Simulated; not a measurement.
Timings for CH9NSi: PBE, CCSD(T) and more

CH9NSi has 12 atoms, and is taken here as neutral and with spin multiplicity 1. A run at the CCSD(T)/def2-TZVPP level (230 basis functions) needed 49 s, on 4 threads of an Arm Neoverse V2. Every run below took under a minute.

Neighbour distances include: Si–N 1.73 Å, Si–C 1.86 Å, Si–H 1.49 to 1.50 Å, N–H 1.01 Å. No bond of normal length joins CH7NSi and H2, which come within 2.71 Å. The geometry need not be a minimum. Single points, run with an electronic-structure code. Hardware for each run: 4 threads of an Arm Neoverse V2.

Method     Basis                       Energy (hartree)  Correlation energy (hartree)  HOMO–LUMO gap (eV)  Wall time  Notes
BLYP-D4    def2-TZVPP (230 functions)  −387.77534        –                             –                   1.2 s
PBE-D4     def2-TZVPP (230 functions)  −387.53422        –                             –                   1.2 s
B97M-V     def2-TZVPP (230 functions)  −387.73876        –                             –                   6.0 s
r²SCAN-D4  def2-TZVPP (230 functions)  −387.73489        –                             –                   2.4 s
HF         STO-3G (28 functions)       −381.96091        –                             –                   0.10 s
B3LYP-D4   def2-TZVPP (230 functions)  −387.86872        –                             –                   1.5 s
PBE0-D4    def2-TZVPP (230 functions)  −387.58112        –                             8.01                1.6 s
ωB97M-V    def2-TZVPP (230 functions)  −387.73030        –                             –                   5.0 s
B2PLYP     def2-TZVPP (230 functions)  −387.61048        –                             –                   2.9 s      7 frozen orbitals
MP2        def2-QZVPP (454 functions)  −387.16099        −0.59875                      –                   13 s       7 frozen orbitals
RPA@PBE    def2-TZVPP (230 functions)  −387.50403        −0.99276                      –                   3.1 s      7 frozen orbitals
CCSD(T)    def2-TZVPP (230 functions)  −387.17637        −0.62884                      –                   49 s       7 frozen orbitals

On like hardware and at like settings, B2PLYP/def2-TZVPP took about 2.3 times as long as PBE-D4/def2-TZVPP, RPA@PBE/def2-TZVPP about 2.4 times and CCSD(T)/def2-TZVPP about 39 times. No ratio to PBE-D4/def2-TZVPP is drawn for MP2/def2-QZVPP, since the runs differ in settings.

The CCSD(T)/def2-TZVPP run was launched with:
    dft run in.yaml --threads 4 --pin off --events-out ev --progress --plain --max-ram 9574MiB

Times are wall-clock times, each measured once on a host shared with other jobs, which makes it rough. The times of the program are those of a development build of December 2026. Unless noted, its times include a search for a lower state from other starts. Results belong to these settings; their convergence is not shown here.
